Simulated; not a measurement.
Timings for BeIr2Ga: PBE and r²SCAN

The system is a crystal of composition BeIr2Ga. A relaxation of cell and atoms at the r²SCAN level (4 atoms, 14×14×14 k mesh) took 62 s, on 1 thread of an Intel Xeon 6975P-C (Granite Rapids).

Starting cell: 4 atoms, space group Fm-3m, edges of 4.160 Å, angles of 60°, 12.73 Å³ per atom. Relaxations of cell and atoms, run with an electronic-structure code. Settings: a 14×14×14 k mesh; no spin polarisation.

Method  Basis        Relaxed volume (Å³/atom)  Gap (eV)  Wall time  Hardware
PBE     PAW, 420 eV  12.71                     none      29 s       1 thread, Intel Xeon Platinum 8488C (Sapphire Rapids)
r²SCAN  PAW, 500 eV  12.42                     none      62 s       1 thread, Intel Xeon 6975P-C (Granite Rapids)

No cost ratio is given, since the runs differ in hardware and settings.

The r²SCAN run was launched with:
    dft run input.yaml --threads 1 --pin off --max-ram 2560MiB --backend cpu --events-out ev --progress --plain --runs-dir out

Times are wall-clock times, each measured once on a host shared with other jobs, which makes it rough. The times of the program are those of a development build of December 2026. The results hold for the settings shown, and need not be converged.
